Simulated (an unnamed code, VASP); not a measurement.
# Timings for BiS2: r²SCAN

The system is a crystal of composition BiS2. A relaxation of cell and atoms at the r²SCAN+rVV10 level (6 atoms, 6×6×6 k mesh) needed 7.8 min in the unnamed code, on 2 threads of an Intel Xeon at 2.5 GHz (Skylake/Cascade Lake).

Starting cell: 6 atoms, space group Ibam, edges of 5.561 Å, angles of 114.1°, 109.7° and 104.7°, 21.91 Å³ per atom. Relaxation of cell and atoms, run with the unnamed code. Settings: plane waves to 500 eV with PAW; a 6×6×6 k mesh; no spin polarisation. r²SCAN+rVV10 took 7.8 min on 2 threads of an Intel Xeon at 2.5 GHz (Skylake/Cascade Lake). Result: relaxed volume 22.86 Å³/atom, no gap.

The cell is the same as at the start above. Single point with forces and stress, computed with VASP 6.6.1. Settings: plane waves to 500 eV with PAW (Bi_d, S); a 6×6×6 k mesh; no spin polarisation; PBEsol. Result: no gap, pressure 0.0 GPa, largest force 0.042 eV/Å.

The r²SCAN+rVV10 run was launched with `dft run input.yaml --threads 2 --pin off --max-ram 2211MiB --backend cpu --events-out ev --progress --plain --runs-dir out`.

Times are wall-clock times, each measured once on a shared host, where other jobs can slow it. The times of the unnamed code are those of a development build of December 2026. The results hold for the settings shown, and need not be converged.
